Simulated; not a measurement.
# Timings for Cu8Te: PBE, RPA@PBE and more

Cu8Te has 9 atoms, and is taken here as neutral and with spin multiplicity 1. A run at the RPA@PBE/def2-SVP level (274 basis functions) needed 40 s, on 4 threads of an Arm Neoverse V1, building on an earlier run. Every run below took under five minutes.

Neighbour distances: Cu–Te 2.63 Å, Cu–Cu 2.36 to 2.46 Å. Single points, run with an electronic-structure code. Settings: no search from other starts. Each run used 4 threads of an Arm Neoverse V1.

| Method | Basis | Energy (hartree) | Correlation energy (hartree) | HOMO–LUMO gap (eV) | Wall time | Notes |
| --- | --- | --- | --- | --- | --- | --- |
| LDA | def2-SVP (274 functions) | −13368.24733 | – | 0.91 | 7.0 s | core potential; started from an earlier run |
| PBE-D4 | def2-SVP (274 functions) | −13388.71988 | – | 0.92 | 13 s | core potential; started from an earlier run |
| r²SCAN-D4 | def2-SVP (274 functions) | −13390.69548 | – | 1.07 | 32 s | core potential; started from an earlier run |
| HF | STO-3G (171 functions) | −19510.26891 | – | 4.05 | 2.3 min |  |
| PBE0-D4 | def2-SVP (274 functions) | −13388.70354 | – | 2.20 | 45 s | core potential; started from an earlier run |
| MP2 | def2-SVP (274 functions) | −13379.56076 | −2.82985 | – | 41 s | 76 frozen orbitals; core potential; started from an earlier run |
| RPA@PBE | def2-SVP (274 functions) | −13379.97842 | −3.59446 | – | 40 s | 76 frozen orbitals; core potential; started from an earlier run |

No ratio to PBE-D4/def2-SVP is drawn for the higher levels, because of a start from an earlier run.

The RPA@PBE/def2-SVP run was launched with `dft run in.yaml --threads 4 --pin off --events-out ev --progress --plain --max-ram 6963MiB`.

Each time is the wall time of a single run on a shared host, where other jobs can slow it. The program was a development build of December 2026, and later builds may differ in speed. The results hold for the settings shown, and need not be converged.
